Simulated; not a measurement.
# C3H8N2 at 2 levels of theory: results, times and hardware

C3H8N2 (SMILES CC=NNC) has 13 atoms, and is taken here as neutral and with spin multiplicity 1. A run at the r²SCAN-D4/def2-SVP level (110 basis functions) took 2.1 s, on 2 threads of an Arm Neoverse V1.

Neighbour distances include: N–N 1.34 Å, C–N 1.27 to 1.44 Å, C–C 1.50 Å, N–H 1.02 Å. Single points, computed with an electronic-structure code. Each run used 2 threads of an Arm Neoverse V1.

| Method | Basis | Energy (hartree) | Wall time | Notes |
| --- | --- | --- | --- | --- |
| r²SCAN-D4 | def2-SVP (110 functions) | −228.28088 | 2.1 s | no search from other starts |
| HF | STO-3G (33 functions) | −224.28816 | 0.14 s |  |

No cost ratio is given, since the runs differ in settings.

The r²SCAN-D4/def2-SVP run was launched with `dft run input.yaml --threads 2 --pin off --max-ram 4350MiB --events-out events.jsonl --progress --plain --runs-dir runs`.

Each time is the wall time of a single run on a shared host, where other jobs can slow it. The program was a development build of December 2026, and later builds may differ in speed. Unless noted, its times include a search for a lower state from other starts. Results belong to these settings; their convergence is not shown here.
